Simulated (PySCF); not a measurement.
# What OPBE and PBE0 cost for C6H6OS

C6H6OS (SMILES CC(=S)c1ccco1) has 14 atoms, and is taken here as neutral and with spin multiplicity 1. An NMR calculation at the PBE0/pcSseg-1 level (173 basis functions) needed 54 s in PySCF, on 1 thread of an AMD EPYC. Every run below took under a minute.

Neighbour distances: C–S 1.64 Å, C–O 1.33 to 1.36 Å, C–C 1.37 to 1.49 Å, C–H 1.07 to 1.09 Å. NMR calculations, run with PySCF 2.14.0 (with in-house routines). Settings: pcSseg-1 (173 functions); density fitting.

| Method | Mean C shielding (ppm) | Mean H shielding (ppm) | HOMO–LUMO gap (eV) | Wall time | Hardware | Notes |
| --- | --- | --- | --- | --- | --- | --- |
| OPBE | 57.4 | 26.38 | 1.86 | 37 s | 1 thread, Arm Neoverse V1 | also field gradients and a triplet excitation |
| PBE0 | 47.3 | 26.40 | 3.81 | 54 s | 1 thread, AMD EPYC |  |

No ratio is drawn from the two times, since the runs differ in hardware and settings.

Times are wall-clock times, each measured once on a shared host, where other jobs can slow it. Results belong to these settings; their convergence is not shown here.
